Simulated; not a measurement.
# The cost of calculations on B2N2H4Cl2F2

B2N2H4Cl2F2 (SMILES [NH2+]=[B-](Cl)[NH2+][B-](F)(F)Cl) has 12 atoms, and is taken here as neutral and with spin multiplicity 1. A run at the r²SCAN-D4/def2-SVP level (140 basis functions) finished in 3.3 s, on 2 threads of an Intel Xeon Platinum 8375C (Ice Lake).

Neighbour distances: B–Cl 1.72 to 1.83 Å, B–F 1.35 to 1.36 Å, B–N 1.37 to 1.69 Å, N–H 1.01 to 1.02 Å. Single points, run with an electronic-structure code. Each one ran with 2 threads of an Intel Xeon Platinum 8375C (Ice Lake).
- r²SCAN-D4 (def2-SVP, 140 functions; no search from other starts): 3.3 s; energy −1281.23493 hartree, HOMO–LUMO gap 6.35 eV
- HF (STO-3G, 52 functions): 0.57 s; energy −1264.10599 hartree

No cost ratio is given, since the runs differ in settings.

The r²SCAN-D4/def2-SVP run was launched with `dft run input.yaml --threads 2 --pin off --max-ram 6090MiB --events-out events.jsonl --progress --plain --runs-dir runs`.

Times are wall-clock times, each measured once on a host shared with other jobs, which makes it rough. The times of the program are those of a development build of December 2026. Unless noted, its times include a search for a lower state from other starts. Results belong to these settings; their convergence is not shown here.
